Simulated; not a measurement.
# C3H4Mg at 2 levels of theory: results, times and hardware

C3H4Mg (SMILES C=[C]1[CH2][Mg]1) has 8 atoms, and is taken here as neutral and with spin multiplicity 3, which need not be its ground state. A run at the r²SCAN-D4/def2-SVP level (80 basis functions) needed 4.5 s, on 2 threads of an Intel Xeon at 2.5 GHz (Skylake/Cascade Lake). Every run below took under ten seconds.

Neighbour distances: Mg–C 2.27 to 2.47 Å, C–C 1.33 to 1.41 Å, C–H 1.08 to 1.11 Å. Single points, computed with an electronic-structure code. Settings: unrestricted. Each one ran with 2 threads of an Intel Xeon at 2.5 GHz (Skylake/Cascade Lake).
- r²SCAN-D4 (def2-SVP, 80 functions; no search from other starts): 4.5 s; energy −316.41581 hartree
- HF (STO-3G, 28 functions): 0.59 s; energy −311.46183 hartree

No ratio is drawn from the two times, since the runs differ in settings. ⟨S²⟩ of the unrestricted determinant reaches 2.23, against 2.00 for a pure spin state.

The r²SCAN-D4/def2-SVP run was launched with `dft run input.yaml --threads 2 --pin off --max-ram 4350MiB --events-out events.jsonl --progress --plain --runs-dir runs`.

Each time is the wall time of a single run on a host shared with other jobs, which makes it rough. The times of the program are those of a development build of December 2026. Unless noted, its times include a search for a lower state from other starts. The results hold for the settings shown, and need not be converged.
